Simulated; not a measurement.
# What HF and r²SCAN cost for CH4BGaO

CH4BGaO has 8 atoms, and is taken here as neutral and with spin multiplicity 1. A run at the r²SCAN-D4/def2-SVP level (94 basis functions) needed 1.6 s, on 2 threads of an Arm Neoverse V1.

Neighbour distances include: Ga–O 1.74 Å, C–O 1.42 Å, B–C 1.57 Å, C–H 1.10 Å. Single points, computed with an electronic-structure code. Each run used 2 threads of an Arm Neoverse V1.
- r²SCAN-D4 (def2-SVP, 94 functions; no search from other starts): 1.6 s; energy −2064.98337 hartree
- HF (STO-3G, 37 functions): 0.58 s; energy −2038.79148 hartree

No cost ratio is given, since the runs differ in settings.

The r²SCAN-D4/def2-SVP run was launched with `dft run input.yaml --threads 2 --pin off --max-ram 4350MiB --events-out events.jsonl --progress --plain --runs-dir runs`.

Times are wall-clock times, each measured once on a host shared with other jobs, which makes it rough. The program was a development build of December 2026, and later builds may differ in speed. Unless noted, its times include a search for a lower state from other starts. The results hold for the settings shown, and need not be converged.
